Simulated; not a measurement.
# How long does r²SCAN take for ZrTl2Sb2?

The system is a crystal of composition ZrTl2Sb2. A relaxation of cell and atoms at the r²SCAN+rVV10 level (5 atoms, 8×8×8 k mesh) needed 3.2 min, on 2 threads of an Intel Xeon Platinum 8259CL (Cascade Lake). Every run below took under five minutes.

Starting cell: 5 atoms, space group I4/mmm, edges of 8.934 Å, angles of 153.9°, 153.9° and 37.3°, 27.59 Å³ per atom. Relaxation of cell and atoms, run with an electronic-structure code. Further output: fields on a grid. Settings: plane waves to 500 eV with PAW; an 8×8×8 k mesh; no spin polarisation. r²SCAN+rVV10 took 3.2 min on 2 threads of an Intel Xeon Platinum 8259CL (Cascade Lake). Result: relaxed volume 28.39 Å³/atom, no gap.

Starting cell: 5 atoms, space group I4/mmm, edges of 8.008 Å, angles of 147.2°, 147.2° and 47.1°, 30.10 Å³ per atom. Relaxation of cell and atoms, run with an electronic-structure code. Settings: plane waves to 420 eV with PAW; a 6×6×6 k mesh; no spin polarisation. PBEsol took 61 s on 2 threads of an Intel Xeon Platinum 8259CL (Cascade Lake). Result: relaxed volume 27.59 Å³/atom, no gap.

The r²SCAN+rVV10 run was launched with `dft run input.yaml --threads 2 --pin off --max-ram 2211MiB --backend cpu --events-out ev --progress --plain --runs-dir out`.

Each time is the wall time of a single run on a shared host, where other jobs can slow it. The times of the program are those of a development build of December 2026. Results belong to these settings; their convergence is not shown here.
